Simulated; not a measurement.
# GaNH2 at 11 levels of theory: results, times and hardware

GaNH2 has 4 atoms, and is taken here with a charge of +1 and with spin multiplicity 2. A run at the CCSDTQ/cc-pVDZ level (51 basis functions) took 28 s, on one NVIDIA H100 GPU and 2 threads of an AMD EPYC 7R13 (Zen 3). Every run below took under a minute.

Neighbour distances: Ga–N 1.87 Å, N–H 1.01 Å. Single points, computed with an electronic-structure code.

| Method | Basis | Energy (hartree) | Correlation energy (hartree) | Wall time | Hardware | Notes |
| --- | --- | --- | --- | --- | --- | --- |
| PBE | cc-pVTZ (101 functions) | −1980.19353 | – | 2.4 s | 1 × NVIDIA H100 + 2 threads, AMD EPYC 7R13 (Zen 3) | unrestricted |
| r²SCAN | cc-pVTZ (101 functions) | −1980.50614 | – | 3.6 s | 1 × NVIDIA H100 + 2 threads, AMD EPYC 7R13 (Zen 3) | unrestricted |
| HF | cc-pVTZ (101 functions) | −1978.65116 | – | 8.0 s | 1 thread, AMD EPYC 7R13 (Zen 3) | unrestricted |
| B3LYP | cc-pVTZ (101 functions) | −1980.60405 | – | 4.4 s | 1 × NVIDIA H100 + 2 threads, AMD EPYC 7R13 (Zen 3) | unrestricted |
| PBE0 | cc-pVTZ (101 functions) | −1980.23310 | – | 2.2 s | 1 × NVIDIA H100 + 2 threads, AMD EPYC 7R13 (Zen 3) | unrestricted |
| ωB97M-V | cc-pVTZ (101 functions) | −1980.42350 | – | 4.5 s | 1 × NVIDIA H100 + 2 threads, AMD EPYC 7R13 (Zen 3) | unrestricted |
| B2PLYP | cc-pVTZ (101 functions) | −1980.10008 | – | 2.8 s | 1 × NVIDIA H100 + 2 threads, AMD EPYC 7R13 (Zen 3) | 15 frozen orbitals; unrestricted |
| RPA@PBE | cc-pVTZ (101 functions) | −1979.04384 | −0.43537 | 3.1 s | 1 × NVIDIA H100 + 2 threads, AMD EPYC 7R13 (Zen 3) | 15 frozen orbitals; unrestricted |
| CCSD(T) | cc-pVTZ (101 functions) | −1978.91936 | −0.27109 | 7.5 s | 1 × NVIDIA H100 + 2 threads, AMD EPYC 7R13 (Zen 3) | 15 frozen orbitals; unrestricted |
| CCSDT(Q) | cc-pVTZ (101 functions) | −1978.92057 | −0.27230 | 14 s | 1 × NVIDIA H100 + 2 threads, AMD EPYC 7R13 (Zen 3) | 15 frozen orbitals; unrestricted |
| CCSDTQ | cc-pVDZ (51 functions) | −1978.78089 | −0.22806 | 28 s | 1 × NVIDIA H100 + 2 threads, AMD EPYC 7R13 (Zen 3) | 15 frozen orbitals; restricted open-shell |

No ratio to PBE/cc-pVTZ is drawn for the higher levels, because of different settings or searches for a lower state. Some correlated runs don't start from the lowest Hartree–Fock determinant. CCSDT(Q)/cc-pVTZ lies 1.21 millihartree below CCSD(T)/cc-pVTZ.

The CCSDTQ/cc-pVDZ run was launched with `dft run in.yaml --threads 2 --pin off --events-out ev --progress --plain --max-ram 16896MiB --backend cuda --devices 0, --max-vram 18GiB`.

Each time is the wall time of a single run on a host shared with other jobs, which makes it rough. Other jobs may have used the GPU too. The times of the program are those of a development build of December 2026. Unless noted, its times include a search for a lower state from other starts. Results belong to these settings; their convergence is not shown here.
